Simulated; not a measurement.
# How long does CCSD(T) take for CH5AlClNO?

CH5AlClNO has 10 atoms, and is taken here as neutral and with spin multiplicity 1. A run at the CCSD(T)/def2-TZVPP level (247 basis functions) took 38 s, on 4 threads of an Intel Xeon 6975P-C (Granite Rapids). Every run below took under a minute.

Neighbour distances include: Al–Cl 2.27 Å, Al–N 1.78 Å, Al–C 2.02 Å, C–O 1.30 Å. Single points, run with an electronic-structure code. Each one ran with 4 threads of an Intel Xeon 6975P-C (Granite Rapids).

| Method | Basis | Energy (hartree) | Correlation energy (hartree) | HOMO–LUMO gap (eV) | Dipole (D) | Wall time | Notes |
| --- | --- | --- | --- | --- | --- | --- | --- |
| LDA | def2-TZVPP (247 functions) | −869.94842 | – | 2.40 | – | 0.75 s |  |
| revPBE-D4 | def2-TZVPP (247 functions) | −873.68425 | – | 2.50 | – | 1.1 s |  |
| B97M-V | def2-TZVPP (247 functions) | −873.64764 | – | 3.09 | – | 3.7 s |  |
| r²SCAN-D4 | def2-TZVPP (247 functions) | −873.70955 | – | 2.96 | 4.05 | 2.2 s | also forces |
| HSE06-D4 | def2-TZVPP (247 functions) | −873.37707 | – | 4.09 | – | 1.7 s |  |
| LC-ωPBE | def2-TZVPP (247 functions) | −873.53726 | – | 10.07 | – | 1.4 s |  |
| PBE0-D4 | def2-TZVPP (247 functions) | −873.39958 | – | 4.88 | – | 1.4 s |  |
| B2PLYP | def2-TZVPP (247 functions) | −873.47901 | – | – | – | 2.7 s | 13 frozen orbitals |
| MP2 | def2-QZVPP (461 functions) | −872.62615 | −0.95497 | – | – | 11 s | 13 frozen orbitals |
| RPA@PBE | def2-TZVPP (247 functions) | −873.02447 | −1.44932 | – | – | 3.4 s | 13 frozen orbitals |
| CCSD(T) | def2-TZVPP (247 functions) | −872.60721 | −0.96453 | – | – | 38 s | 13 frozen orbitals |

With matching settings and hardware, B2PLYP/def2-TZVPP took about 2.5 times as long as revPBE-D4/def2-TZVPP, RPA@PBE/def2-TZVPP about 3.1 times and CCSD(T)/def2-TZVPP about 34 times. No ratio to revPBE-D4/def2-TZVPP is drawn for r²SCAN-D4/def2-TZVPP or MP2/def2-QZVPP, since the runs differ in settings.

The CCSD(T)/def2-TZVPP run was launched with `dft run in.yaml --threads 4 --pin off --events-out ev --progress --plain --max-ram 10444MiB`.

Times are wall-clock times, each measured once on a shared host, where other jobs can slow it. The times of the program are those of a development build of December 2026. Unless noted, its times include a search for a lower state from other starts. Results belong to these settings; their convergence is not shown here.
